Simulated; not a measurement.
# What PBE and HSE06 cost for LaAlGe

The system is a crystal of composition LaAlGe. A run at the HSE06 level (6 atoms, 6×6×6 k mesh) needed 1.7 min, on 8 threads of an Arm Neoverse V2. Every run below took under five minutes.

Starting cell: 6 atoms, space group I4_1md, edges of 8.044 Å, angles of 148.4°, 148.4° and 45.2°, 23.69 Å³ per atom. Relaxations of cell and atoms, run with an electronic-structure code. Settings: a 12×12×12 k mesh; no spin polarisation. Hardware for each run: 4 threads of an Arm Neoverse V2.

| Method | Basis | Relaxed volume (Å³/atom) | Gap (eV) | Wall time |
| --- | --- | --- | --- | --- |
| LDA | PAW, 420 eV | 22.26 | none | 2.1 min |
| PBE-D3(BJ) | PAW, 420 eV | 22.84 | none | 1.7 min |
| r²SCAN | PAW, 500 eV | 23.57 | none | 3.6 min |

No ratio to PBE-D3(BJ) is drawn for r²SCAN, since the runs differ in settings.

Another cell: 6 atoms, space group I4_1md, edges of 8.016 Å, angles of 148.6°, 148.6° and 45°, 23.23 Å³ per atom. Single points with forces, stress, populations and fields on a grid, run with an electronic-structure code. Settings: plane waves to 420 eV with PAW; a 6×6×6 k mesh; no spin polarisation. Each one ran with 8 threads of an Arm Neoverse V2.

| Method | Gap (eV) | Pressure (GPa) | Largest force (eV/Å) | Wall time | Notes |
| --- | --- | --- | --- | --- | --- |
| PBE | none | 1.3 | 0.016 | 3.0 s |  |
| HSE06 | 0.05 | 0.2 | 0.047 | 1.7 min | also DOS |

No cost ratio is given, since the runs differ in settings.

The HSE06 run was launched with `dft run input.yaml --threads 8 --pin off --max-ram 12288MiB --backend cpu --events-out ev --progress --plain --runs-dir out`.

Each time is the wall time of a single run on a host shared with other jobs, which makes it rough. The program was a development build of December 2026, and later builds may differ in speed. Gaps are read on the k mesh, which can miss the band edges. The results hold for the settings shown, and need not be converged.
